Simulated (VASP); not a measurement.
# Timings for CrAuI2: LDA and r²SCAN

The system is a crystal of composition CrAuI2. A relaxation of cell and atoms at the r²SCAN level (4 atoms, 5×5×5 k mesh) needed 37 min in VASP, with 1 MPI rank on an Intel Xeon Platinum 8259CL (Cascade Lake).

Starting cell: 4 atoms, space group R-3m, edges of 3.990, 3.990 and 8.562 Å, angles of 103.5°, 90° and 120°, 28.42 Å³ per atom. Relaxations of cell and atoms, computed with VASP 6.6.1. Settings: plane waves to 600 eV with PAW (Au, Cr_pv, I); a 5×5×5 k mesh.
- LDA+SOC (noncollinear spin; also populations): 33 min with 1 MPI rank on an AMD EPYC (Zen 5); relaxed volume 24.53 Å³/atom
- r²SCAN (no spin polarisation): 37 min with 1 MPI rank on an Intel Xeon Platinum 8259CL (Cascade Lake); relaxed volume 27.36 Å³/atom, no gap

No ratio is drawn from the two times, since the runs differ in hardware and settings. The time of r²SCAN includes a first step with PBE, which took 96 s.

Each step of the r²SCAN run was launched with `mpirun -np 1 vasp_std > vasp.out`.

Each time is the wall time of a single run on a shared host, where other jobs can slow it. Results belong to these settings; their convergence is not shown here.
